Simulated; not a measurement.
# The cost of calculations on C4H4F2O

C4H4F2O (SMILES CC(=C=O)C(F)F) has 11 atoms, and is taken here as neutral and with spin multiplicity 1. A run at the r²SCAN-D4/def2-SVP level (118 basis functions) needed 2.5 s, on 2 threads of an Arm Neoverse V1. Every run below took under ten seconds.

Neighbour distances: C–F 1.36 Å, C–O 1.16 Å, C–C 1.30 to 1.51 Å, C–H 1.09 to 1.10 Å. Single points, computed with an electronic-structure code. Hardware for each run: 2 threads of an Arm Neoverse V1.

| Method | Basis | Energy (hartree) | Wall time | Notes |
| --- | --- | --- | --- | --- |
| r²SCAN-D4 | def2-SVP (118 functions) | −429.17270 | 2.5 s | no search from other starts |
| HF | STO-3G (39 functions) | −421.79739 | 0.22 s |  |

No ratio is drawn from the two times, since the runs differ in settings.

The r²SCAN-D4/def2-SVP run was launched with `dft run input.yaml --threads 2 --pin off --max-ram 4350MiB --events-out events.jsonl --progress --plain --runs-dir runs`.

Each time is the wall time of a single run on a host shared with other jobs, which makes it rough. The times of the program are those of a development build of December 2026. Unless noted, its times include a search for a lower state from other starts. Results belong to these settings; their convergence is not shown here.
